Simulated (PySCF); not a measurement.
# Timings for C3H7N: BLYP and PBE0

C3H7N (SMILES CN1CC1) has 11 atoms, and is taken here as neutral and with spin multiplicity 1. An NMR calculation at the PBE0/pcSseg-1 level (103 basis functions) needed 5.2 s in PySCF, on 1 thread of an Arm Neoverse V2. Every run below took under ten seconds.

Neighbour distances: C–N 1.44 Å, C–C 1.48 Å, C–H 1.08 to 1.10 Å. NMR calculations with field gradients, computed with PySCF 2.14.0 (with in-house routines). Settings: density fitting. Hardware for each run: 1 thread of an Arm Neoverse V2.
- BLYP (6-31G-J, 76 functions): 5.8 s; mean C shielding 149.0 ppm, mean H shielding 31.20 ppm, HOMO–LUMO gap 6.63 eV
- PBE0 (pcSseg-1, 103 functions): 5.2 s; mean C shielding 152.2 ppm, mean H shielding 30.09 ppm, HOMO–LUMO gap 8.38 eV

No cost ratio is given, since the runs differ in settings.

Times are wall-clock times, each measured once on a shared host, where other jobs can slow it. Results belong to these settings; their convergence is not shown here.
